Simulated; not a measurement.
# How long does CCSD(T) take for C2H2OS2?

C2H2OS2 (SMILES C=O.S=C=S) has 7 atoms, and is taken here as neutral and with spin multiplicity 1. A run at the CCSD(T)/def2-TZVPPD level (250 basis functions) took 2.3 min, on 4 threads of an Arm Neoverse V1.

Neighbour distances: C–S 1.54 to 1.55 Å, C–O 1.20 Å, C–H 1.11 Å. No bond of normal length joins CH2O and CS2, which come within 3.11 Å. Single points, run with an electronic-structure code. Hardware for each run: 4 threads of an Arm Neoverse V1.

| Method | Basis | Energy (hartree) | Correlation energy (hartree) | HOMO–LUMO gap (eV) | Wall time | Notes |
| --- | --- | --- | --- | --- | --- | --- |
| BLYP-D4 | def2-TZVPPD (250 functions) | −949.07549 | – | – | 2.9 s |  |
| PBE-D4 | def2-TZVPPD (250 functions) | −948.58189 | – | – | 2.8 s |  |
| B97M-V | def2-TZVPPD (250 functions) | −948.86367 | – | – | 11 s |  |
| r²SCAN-D4 | def2-TZVPPD (250 functions) | −948.95131 | – | – | 4.9 s |  |
| HF | STO-3G (35 functions) | −936.07680 | – | – | 0.10 s |  |
| B3LYP-D4 | def2-TZVPPD (250 functions) | −949.13156 | – | – | 4.8 s |  |
| HSE06-D4 | def2-TZVPPD (250 functions) | −948.61049 | – | – | 4.7 s |  |
| PBE0-D4 | def2-TZVPPD (250 functions) | −948.63222 | – | 5.73 | 4.3 s |  |
| B2PLYP | def2-TZVPPD (250 functions) | −948.72511 | – | – | 7.5 s | 13 frozen orbitals |
| MP2 | def2-QZVPPD (416 functions) | −947.86296 | −0.95894 | – | 26 s | 13 frozen orbitals |
| CCSD(T) | def2-TZVPPD (250 functions) | −947.84565 | −0.96912 | – | 2.3 min | 13 frozen orbitals |

At the same numerical settings on the same kind of machine, PBE0-D4/def2-TZVPPD took about 1.5 times as long as BLYP-D4/def2-TZVPPD, B2PLYP/def2-TZVPPD about 2.6 times and CCSD(T)/def2-TZVPPD about 48 times. No ratio to BLYP-D4/def2-TZVPPD is drawn for B3LYP-D4/def2-TZVPPD, HSE06-D4/def2-TZVPPD or MP2/def2-QZVPPD, because of different settings or possibly different loads on the hosts.

The CCSD(T)/def2-TZVPPD run was launched with `dft run in.yaml --threads 4 --pin off --events-out ev --progress --plain --max-ram 9574MiB`.

Each time is the wall time of a single run on a host shared with other jobs, which makes it rough. The times of the program are those of a development build of December 2026. Unless noted, its times include a search for a lower state from other starts. The results hold for the settings shown, and need not be converged.
